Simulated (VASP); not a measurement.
# Nb6P4 at 2 levels of theory: results, times and hardware

The system is an interface cell of composition Nb6P4. A run at the r²SCAN level (10 atoms, 10×8×1 k mesh) finished in 55 min in VASP, with 1 MPI rank on an Intel Xeon.

Cell: 10 atoms, edges of 3.192, 4.450 and 23.613 Å, angles of 90°. Single point with forces and stress, computed with VASP 6.6.1. Settings: plane waves to 400 eV with PAW (Nb_sv, P); a 10×8×1 k mesh; no spin polarisation. PBEsol-D4 took 14 min with 1 MPI rank on an Intel Xeon. Result: no gap, largest force 0.025 eV/Å.

Another structure of this composition: 10 atoms, edges of 3.307, 4.609 and 23.674 Å, angles of 90°. Single point with forces and stress, run with VASP 6.6.1. Settings: plane waves to 440 eV with PAW (Nb_sv, P); a 10×8×1 k mesh; no spin polarisation. r²SCAN took 55 min with 1 MPI rank on an Intel Xeon. Result: no gap, largest force 0.097 eV/Å.

The time of r²SCAN includes a first step with PBE, which took 16 min.

Each step of the r²SCAN run was launched with `mpirun -np 1 vasp_std > vasp.out`.

Times are wall-clock times, each measured once on a shared host, where other jobs can slow it. Results belong to these settings; their convergence is not shown here.
